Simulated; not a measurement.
# The cost of calculations on C5H5BrClF

C5H5BrClF (SMILES FC1(Cl)CC(=CBr)C1) has 13 atoms, and is taken here as neutral and with spin multiplicity 1. A run at the CCSD(T)/def2-SVP level (159 basis functions) took 70 s, on 4 threads of an Arm Neoverse V1.

Neighbour distances include: C–Br 1.90 Å, C–Cl 1.80 Å, C–F 1.36 Å, C–C 1.33 to 1.55 Å. Single points, run with an electronic-structure code. Each run used 4 threads of an Arm Neoverse V1.
- MP2 (def2-TZVPP, 346 functions; 20 frozen orbitals): 18 s; energy −3325.19641 hartree, correlation energy −1.52055 hartree
- CCSD(T) (def2-SVP, 159 functions; 20 frozen orbitals): 70 s; energy −3324.17045 hartree, correlation energy −1.30699 hartree

No cost ratio is given, since the runs differ in settings.

Another geometry was used too. Neighbour distances include: C–Br 1.89 Å, C–Cl 1.78 Å, C–F 1.36 Å, C–C 1.32 to 1.54 Å. Single point, computed with an electronic-structure code. Settings: def2-SVP (159 functions); no search from other starts. r²SCAN-D4 took 2.6 s on 4 threads of an Arm Neoverse V1. Result: energy −3326.82492 hartree.

The CCSD(T)/def2-SVP run was launched with `dft run input.yaml --threads 4 --pin off --max-ram 7830MiB --events-out events.jsonl --progress --plain --runs-dir runs`.

Each time is the wall time of a single run on a shared host, where other jobs can slow it. The times of the program are those of a development build of December 2026. Unless noted, its times include a search for a lower state from other starts. Results belong to these settings; their convergence is not shown here.
